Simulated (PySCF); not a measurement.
What WP04 and PBE0 cost for C5H5ClF2Si

C5H5ClF2Si (SMILES FC(F)C1=CC=C[SiH]1Cl) has 14 atoms, and is taken here as neutral and with spin multiplicity 1. A run at the PBE0/def2-SVP level (159 basis functions) finished in 20 s in PySCF, on 1 thread of an AMD EPYC. Every run below took under a minute.

Neighbour distances include: Si–Cl 2.00 Å, Si–C 1.89 to 1.90 Å, C–F 1.36 Å, C–C 1.34 to 1.49 Å. NMR calculation, computed with PySCF 2.14.0 (with in-house routines). Settings: pcSseg-1 (192 functions); density fitting; continuum solvent, tetrahydrofuran. WP04 took 49 s on 1 thread of an AMD EPYC. Result: mean C shielding 32.5 ppm, mean H shielding 25.60 ppm, HOMO–LUMO gap 4.05 eV.

The geometry is the same as above. Single point, run with PySCF 2.14.0 (with in-house routines). Settings: def2-SVP (159 functions); density fitting; continuum solvent, tetrahydrofuran. PBE0 took 20 s on 1 thread of an AMD EPYC. Result: energy −1141.71708 hartree, HOMO–LUMO gap 5.00 eV, dipole 3.51 D.

Each time is the wall time of a single run on a shared host, where other jobs can slow it. Results belong to these settings; their convergence is not shown here.
